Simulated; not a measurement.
# What PBE0 and CCSD(T) cost for CH4LiNaSi

CH4LiNaSi has 8 atoms, and is taken here as neutral and with spin multiplicity 1. A run at the CCSD(T)/def2-TZVP level (138 basis functions) needed 35 s, on 1 thread of an Arm Neoverse V2. Every run below took under a minute.

Neighbour distances include: Na–Si 2.90 Å, Si–C 1.78 Å, Li–Si 2.82 Å, Na–Li 2.98 Å. Single points, computed with an electronic-structure code. Each one ran with 1 thread of an Arm Neoverse V2.
- PBE0 (def2-TZVPD, 168 functions; also forces): 8.7 s; energy −499.51435 hartree, HOMO–LUMO gap 4.56 eV, dipole 3.72 D
- CCSD(T) (def2-TZVP, 138 functions; 7 frozen orbitals): 35 s; energy −498.98979 hartree, correlation energy −0.57379 hartree

No ratio is drawn from the two times, since the runs differ in settings.

The CCSD(T)/def2-TZVP run was launched with `dft run input.yaml --threads 1 --pin off --max-ram 2610MiB --events-out events.jsonl --progress --plain --runs-dir runs`.

Each time is the wall time of a single run on a host shared with other jobs, which makes it rough. The times of the program are those of a development build of December 2026. Unless noted, its times include a search for a lower state from other starts. Results belong to these settings; their convergence is not shown here.
